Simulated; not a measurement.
# The cost of calculations on C4H4BBr

C4H4BBr (SMILES BrC1=CC=CB1) has 10 atoms, and is taken here as neutral and with spin multiplicity 1. A run at the r²SCAN-D4/def2-SVP level (122 basis functions) took 3.3 s, on 2 threads of an Arm Neoverse V1. Every run below took under ten seconds.

Neighbour distances include: C–Br 1.89 Å, C–C 1.34 to 1.48 Å, B–C 1.56 to 1.59 Å, C–H 1.08 Å. Single points, run with an electronic-structure code. Each one ran with 2 threads of an Arm Neoverse V1.

| Method | Basis | Energy (hartree) | HOMO–LUMO gap (eV) | Wall time | Notes |
| --- | --- | --- | --- | --- | --- |
| r²SCAN-D4 | def2-SVP (122 functions) | −2753.20445 | 1.58 | 3.3 s | no search from other starts |
| HF | STO-3G (47 functions) | −2720.91559 | – | 0.30 s |  |

No cost ratio is given, since the runs differ in settings.

The r²SCAN-D4/def2-SVP run was launched with `dft run input.yaml --threads 2 --pin off --max-ram 5220MiB --events-out events.jsonl --progress --plain --runs-dir runs`.

Each time is the wall time of a single run on a host shared with other jobs, which makes it rough. The times of the program are those of a development build of December 2026. Unless noted, its times include a search for a lower state from other starts. Results belong to these settings; their convergence is not shown here.
